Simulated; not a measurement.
# CHBNSe at 4 levels of theory: results, times and hardware

CHBNSe (SMILES N#CB[Se]) has 5 atoms, and is taken here as neutral and with spin multiplicity 2. A run at the CCSD(T)/def2-SVP level (79 basis functions) needed 56 s, on 1 thread of an Intel Xeon at 2.5 GHz (Skylake/Cascade Lake). Every run below took under five minutes.

Neighbour distances: B–Se 1.88 Å, C–N 1.18 Å, B–C 1.53 Å, B–H 1.22 Å. Single points, run with an electronic-structure code. Settings: unrestricted. Hardware for each run: 1 thread of an Intel Xeon at 2.5 GHz (Skylake/Cascade Lake).

| Method | Basis | Energy (hartree) | Correlation energy (hartree) | Dipole (D) | Wall time | Notes |
| --- | --- | --- | --- | --- | --- | --- |
| PBE0 | def2-TZVPD (177 functions) | −2519.45162 | – | 3.36 | 34 s | also forces |
| MP2 | def2-TZVPP (155 functions) | −2518.14445 | −0.66861 | – | 61 s | 12 frozen orbitals |
| CCSD(T) | def2-SVP (79 functions) | −2517.65241 | −0.60877 | – | 56 s | 12 frozen orbitals |

No ratio to PBE0/def2-TZVPD is drawn for MP2/def2-TZVPP or CCSD(T)/def2-SVP, since the runs differ in settings.

Another geometry was used too. Neighbour distances: B–Se 1.83 Å, C–N 1.15 Å, B–C 1.52 Å, B–H 1.17 Å. Single point, run with an electronic-structure code. Settings: def2-SVP (79 functions); unrestricted; no search from other starts. r²SCAN-D4 took 6.3 s on 1 thread of an Intel Xeon at 2.5 GHz (Skylake/Cascade Lake). Result: energy −2519.37941 hartree.

The CCSD(T)/def2-SVP run was launched with `dft run input.yaml --threads 1 --pin off --max-ram 2610MiB --events-out events.jsonl --progress --plain --runs-dir runs`.

Each time is the wall time of a single run on a shared host, where other jobs can slow it. The program was a development build of December 2026, and later builds may differ in speed. Unless noted, its times include a search for a lower state from other starts. Results belong to these settings; their convergence is not shown here.
